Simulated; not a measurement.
# Timings for Lu3CoGa5: PBE and r²SCAN

The system is a crystal of composition Lu3CoGa5. A run at the r²SCAN level (9 atoms, 6×6×8 k mesh) needed 3.8 min, on 2 threads of an Arm Neoverse N1. Every run below took under five minutes.

Cell: 9 atoms, space group P-62m, edges of 6.737, 6.737 and 4.107 Å, angles of 90°, 90° and 120°, 17.94 Å³ per atom. Single points with forces and stress, run with an electronic-structure code. Settings: no spin polarisation.

| Method | Basis | k mesh | Gap (eV) | Pressure (GPa) | Largest force (eV/Å) | Wall time | Hardware | Notes |
| --- | --- | --- | --- | --- | --- | --- | --- | --- |
| PBE | PAW, 420 eV | 3×3×4 | none | 2.7 | 0.069 | 16 s | 1 thread, Arm Neoverse V2 |  |
| r²SCAN | PAW, 500 eV | 6×6×8 | none | 0.1 | 0.022 | 3.8 min | 2 threads, Arm Neoverse N1 | also Bader charges and fields on a grid |

No cost ratio is given, since the runs differ in hardware and settings.

The r²SCAN run was launched with `dft run input.yaml --threads 2 --pin off --max-ram 4096MiB --backend cpu --events-out ev --progress --plain --runs-dir out`.

Times are wall-clock times, each measured once on a shared host, where other jobs can slow it. The program was a development build of December 2026, and later builds may differ in speed. Results belong to these settings; their convergence is not shown here.
